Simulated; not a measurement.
# What r²SCANh and CAM-B3LYP cost for ZnBSiNH4

ZnBSiNH4 has 8 atoms, and is taken here with a charge of −1 and with spin multiplicity 2. A run at the CAM-B3LYP/x2c-TZVPPall level (224 basis functions) took 30 s, on 4 threads of an Arm Neoverse V2. Every run below took under a minute.

Neighbour distances include: Zn–Si 2.43 Å, Zn–B 2.12 Å, Si–N 1.82 Å, B–N 1.39 Å. Single points with forces, computed with an electronic-structure code. Settings: unrestricted. Each one ran with 4 threads of an Arm Neoverse V2.

| Method | Basis | Energy (hartree) | Wall time |
| --- | --- | --- | --- |
| CAM-B3LYP | x2c-TZVPPall (224 functions) | −2168.17925 | 30 s |
| r²SCANh-D3(BJ) | def2-TZVP (171 functions) | −2150.82796 | 24 s |

No ratio is drawn from the two times, since the runs differ in settings.

The CAM-B3LYP/x2c-TZVPPall run was launched with `dft run in.yaml --threads 4 --pin off --events-out ev --progress --plain --max-ram 10444MiB`.

Times are wall-clock times, each measured once on a host shared with other jobs, which makes it rough. The program was a development build of December 2026, and later builds may differ in speed. Unless noted, its times include a search for a lower state from other starts. The results hold for the settings shown, and need not be converged.
